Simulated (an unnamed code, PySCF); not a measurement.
# How long does CCSD(T) take for C4H4O5?

C4H4O5 (SMILES O=COC1OCC(=O)O1) has 13 atoms, and is taken here as neutral and with spin multiplicity 1. A run at the CCSD(T)/def2-SVP level (146 basis functions) took 53 s in the unnamed code, on 4 threads of an Arm Neoverse V1.

Neighbour distances: C–O 1.20 to 1.44 Å, C–C 1.53 Å, C–H 1.11 to 1.12 Å. Single points, run with the unnamed code. Each one ran with 4 threads of an Arm Neoverse V1.
- MP2 (def2-TZVPP, 335 functions; 9 frozen orbitals): 10 s; energy −530.11576 hartree, correlation energy −1.77670 hartree
- CCSD(T) (def2-SVP, 146 functions; 9 frozen orbitals): 53 s; energy −529.20407 hartree, correlation energy −1.49748 hartree

No ratio is drawn from the two times, since the runs differ in settings.

Another geometry was used too. Neighbour distances: C–O 1.19 to 1.42 Å, C–C 1.53 Å, C–H 1.09 to 1.10 Å. NMR calculation with field gradients, computed with PySCF 2.14.0 (with in-house routines). Settings: pcSseg-1 (173 functions); density fitting; PBE0. Result: mean C shielding 58.8 ppm, mean H shielding 25.49 ppm, HOMO–LUMO gap 8.19 eV.

Neighbour distances: C–O 1.19 to 1.42 Å, C–C 1.53 Å, C–H 1.09 to 1.10 Å. Single point, computed with the unnamed code. Settings: def2-SVP (146 functions); no search from other starts. r²SCAN-D4 took 2.1 s on 4 threads of an Arm Neoverse V1. Result: energy −530.29103 hartree.

The CCSD(T)/def2-SVP run was launched with `dft run input.yaml --threads 4 --pin off --max-ram 7830MiB --events-out events.jsonl --progress --plain --runs-dir runs`.

Times are wall-clock times, each measured once on a host shared with other jobs, which makes it rough. The times of the unnamed code are those of a development build of December 2026. Unless noted, its times include a search for a lower state from other starts. Results belong to these settings; their convergence is not shown here.
